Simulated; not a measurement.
SnGeSiH6 at 2 levels of theory: results, times and hardware

SnGeSiH6 has 9 atoms, and is taken here as neutral and with spin multiplicity 1. A run at the r²SCAN-D4/def2-SVP level (106 basis functions) needed 3.3 s, on 2 threads of an AMD EPYC 7R43 (Zen 3). Every run below took under ten seconds.

Neighbour distances include: Sn–Si 2.57 Å, Ge–Si 2.42 Å, Sn–H 1.81 Å, Ge–H 1.63 Å. No bond of normal length joins SnGeSiH3, H, H and H, which come within 0.80 Å. Single points, run with an electronic-structure code. Hardware for each run: 2 threads of an AMD EPYC 7R43 (Zen 3).

Method     Basis                     Energy (hartree)  HOMO–LUMO gap (eV)  Wall time  Notes
r²SCAN-D4  def2-SVP (106 functions)  −2583.97164       1.83                3.3 s      no search from other starts; core potential
HF         STO-3G (60 functions)     −8303.90534       –                   0.93 s

No cost ratio is given, since the runs differ in settings.

The r²SCAN-D4/def2-SVP run was launched with:
    dft run input.yaml --threads 2 --pin off --max-ram 4350MiB --events-out events.jsonl --progress --plain --runs-dir runs

Each time is the wall time of a single run on a host shared with other jobs, which makes it rough. The program was a development build of December 2026, and later builds may differ in speed. Unless noted, its times include a search for a lower state from other starts. The results hold for the settings shown, and need not be converged.
